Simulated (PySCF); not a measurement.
# What HF and TPSSh cost for CO3Yb

CO3Yb has 5 atoms, and is taken here with a charge of +1 and with spin multiplicity 1. A run at the TPSSh level (89 basis functions) needed 7.1 s in PySCF, on 2 threads of an Intel Xeon Platinum 8488C (Sapphire Rapids), building on an earlier run.

Neighbour distances: Yb–O 1.96 Å, Yb–C 2.46 Å, C–O 1.17 to 1.38 Å. Single points with forces, computed with PySCF 2.14.0. Settings: Yb lcecp-1-SVP with ECP59, O def2-SVP, C def2-SVP (89 functions); density fitting; 13 f electrons in the core, outside the multiplicity; started from an earlier run. Hardware for each run: 2 threads of an Intel Xeon Platinum 8488C (Sapphire Rapids).

| Method | Energy (hartree) | HOMO–LUMO gap (eV) | Wall time |
| --- | --- | --- | --- |
| HF | −301.06199 | 10.22 | 2.0 s |
| TPSSh | −302.80271 | 2.93 | 7.1 s |

No ratio is drawn from the two times, because of a start from an earlier run.

The TPSSh run was launched with `OMP_NUM_THREADS=2 python run.py`.

Each time is the wall time of a single run on a host shared with other jobs, which makes it rough. The results hold for the settings shown, and need not be converged.
